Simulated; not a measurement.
# How long does CCSD(T) take for Si4H7?

Si4H7 has 11 atoms, and is taken here with a charge of +1 and with spin multiplicity 1. A run at the CCSD(T)/def2-SVP level (107 basis functions) finished in 4.8 s, on 2 threads of an Intel Xeon Platinum 8375C (Ice Lake). Every run below took under ten seconds.

Neighbour distances: Si–Si 2.26 to 2.40 Å, Si–H 1.48 to 1.77 Å. Single points, computed with an electronic-structure code. Each one ran with 2 threads of an Intel Xeon Platinum 8375C (Ice Lake).

| Method | Basis | Energy (hartree) | Correlation energy (hartree) | Wall time | Notes |
| --- | --- | --- | --- | --- | --- |
| MP2 | def2-TZVPP (266 functions) | −1159.96915 | −0.45111 | 6.0 s | 20 frozen orbitals |
| CCSD(T) | def2-SVP (107 functions) | −1159.56823 | −0.45954 | 4.8 s | 20 frozen orbitals |

No ratio is drawn from the two times, since the runs differ in settings.

The CCSD(T)/def2-SVP run was launched with `dft run input.yaml --threads 2 --pin off --max-ram 4350MiB --events-out events.jsonl --progress --plain --runs-dir runs`.

Each time is the wall time of a single run on a shared host, where other jobs can slow it. The program was a development build of December 2026, and later builds may differ in speed. Unless noted, its times include a search for a lower state from other starts. The results hold for the settings shown, and need not be converged.
